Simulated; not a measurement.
# The cost of calculations on BGePH2F

BGePH2F has 6 atoms, and is taken here with a charge of +1 and with spin multiplicity 1. A run at the r²SCAN-D4/def2-SVP level (88 basis functions) needed 6.9 s, on 2 threads of an Intel Xeon at 2.5 GHz (Skylake/Cascade Lake). Every run below took under ten seconds.

Neighbour distances: Ge–P 2.28 Å, B–F 1.35 Å, B–H 1.16 Å. No bond of normal length joins BH2F and GeP, which come within 2.42 Å. Single points, run with an electronic-structure code. Hardware for each run: 2 threads of an Intel Xeon at 2.5 GHz (Skylake/Cascade Lake).

| Method | Basis | Energy (hartree) | Wall time | Notes |
| --- | --- | --- | --- | --- |
| r²SCAN-D4 | def2-SVP (88 functions) | −2543.31612 | 6.9 s | no search from other starts |
| HF | STO-3G (39 functions) | −2511.97556 | 3.3 s |  |

No cost ratio is given, since the runs differ in settings. A busy host probably lengthened the run of HF/STO-3G.

The r²SCAN-D4/def2-SVP run was launched with `dft run input.yaml --threads 2 --pin off --max-ram 4350MiB --events-out events.jsonl --progress --plain --runs-dir runs`.

Times are wall-clock times, each measured once on a shared host, where other jobs can slow it. The program was a development build of December 2026, and later builds may differ in speed. Unless noted, its times include a search for a lower state from other starts. The results hold for the settings shown, and need not be converged.
